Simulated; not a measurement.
# The cost of calculations on C5H5B2N

C5H5B2N (SMILES BC1=C(C#N)BC=C1) has 13 atoms, and is taken here as neutral and with spin multiplicity 1. A run at the CCSD(T)/def2-SVP level (137 basis functions) finished in 90 s, on 2 threads of an AMD EPYC (Zen 3). Every run below took under five minutes.

Neighbour distances include: C–N 1.16 Å, C–C 1.35 to 1.52 Å, B–C 1.55 to 1.62 Å, C–H 1.09 Å. Single points, computed with an electronic-structure code. Each run used 2 threads of an AMD EPYC (Zen 3).

| Method | Basis | Energy (hartree) | Correlation energy (hartree) | Wall time | Notes |
| --- | --- | --- | --- | --- | --- |
| MP2 | def2-TZVPP (318 functions) | −297.23209 | −1.13475 | 41 s | 8 frozen orbitals |
| CCSD(T) | def2-SVP (137 functions) | −296.80460 | −1.03493 | 90 s | 8 frozen orbitals |

No ratio is drawn from the two times, since the runs differ in settings.

Another geometry was used too. Neighbour distances include: C–N 1.15 Å, C–C 1.34 to 1.49 Å, B–C 1.54 to 1.60 Å, C–H 1.08 Å. Single point, computed with an electronic-structure code. Settings: def2-SVP (137 functions); no search from other starts. r²SCAN-D4 took 6.6 s on 2 threads of an AMD EPYC (Zen 3). Result: energy −297.48232 hartree, HOMO–LUMO gap 1.51 eV.

The CCSD(T)/def2-SVP run was launched with `dft run input.yaml --threads 2 --pin off --max-ram 5220MiB --events-out events.jsonl --progress --plain --runs-dir runs`.

Each time is the wall time of a single run on a host shared with other jobs, which makes it rough. The times of the program are those of a development build of December 2026. Unless noted, its times include a search for a lower state from other starts. The results hold for the settings shown, and need not be converged.
